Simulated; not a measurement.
# What PBE and PBE0 cost for CH5BOS

CH5BOS (SMILES CB(O)S) has 9 atoms, and is taken here as neutral and with spin multiplicity 1. A geometry optimisation at the PBE0/def2-SVP level (85 basis functions) took 16 s, on 2 threads of an Intel Xeon Platinum 8259CL (Cascade Lake).

Neighbour distances at the start include: B–S 1.83 Å, B–O 1.33 Å, B–C 1.59 Å, S–H 1.32 Å. Geometry optimisations, computed with an electronic-structure code.

| Method | Basis | Energy (hartree) | Dipole (D) | Wall time | Hardware |
| --- | --- | --- | --- | --- | --- |
| PBE-D4 | def2-SVP (85 functions) | −538.89693 | 0.32 | 16 s | 1 thread, Arm Neoverse V1 |
| B3LYP-D4 | 6-31G* (74 functions) | −539.47723 | 0.29 | 19 s | 1 thread, Arm Neoverse V1 |
| PBE0 | def2-SVP (85 functions) | −538.94255 | 0.36 | 16 s | 2 threads, Intel Xeon Platinum 8259CL (Cascade Lake) |

No ratio to PBE-D4/def2-SVP is drawn for B3LYP-D4/6-31G* or PBE0/def2-SVP, since the runs differ in hardware or settings.

The PBE0/def2-SVP run was launched with `dft run input.yaml --threads 2 --pin off --max-ram 3072MiB --backend cpu --events-out ev --progress --plain --runs-dir out`.

Each time is the wall time of a single run on a host shared with other jobs, which makes it rough. The program was a development build of December 2026, and later builds may differ in speed. Unless noted, its times include a search for a lower state from other starts. Results belong to these settings; their convergence is not shown here.
